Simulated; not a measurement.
GeSi2H3S at 2 levels of theory: results, times and hardware

GeSi2H3S (SMILES [SiH3][S+]1[Si]#[Ge]1) has 7 atoms, and is taken here with a charge of +1 and with spin multiplicity 1. A run at the r²SCAN-D4/def2-SVP level (101 basis functions) needed 1.1 s, on 2 threads of an Intel Xeon 6975P-C (Granite Rapids).

Neighbour distances: Ge–S 2.23 Å, Ge–Si 2.52 Å, Si–S 2.27 to 2.48 Å, Si–H 1.45 to 1.46 Å. Single points, run with an electronic-structure code. Each run used 2 threads of an Intel Xeon 6975P-C (Granite Rapids).

Method     Basis                     Energy (hartree)  HOMO–LUMO gap (eV)  Wall time  Notes
r²SCAN-D4  def2-SVP (101 functions)  −3055.03622       1.04                1.1 s      no search from other starts
HF         STO-3G (48 functions)     −3017.68995       –                   0.28 s

No ratio is drawn from the two times, since the runs differ in settings.

The r²SCAN-D4/def2-SVP run was launched with:
    dft run input.yaml --threads 2 --pin off --max-ram 4350MiB --events-out events.jsonl --progress --plain --runs-dir runs

Each time is the wall time of a single run on a shared host, where other jobs can slow it. The program was a development build of December 2026, and later builds may differ in speed. Unless noted, its times include a search for a lower state from other starts. The results hold for the settings shown, and need not be converged.
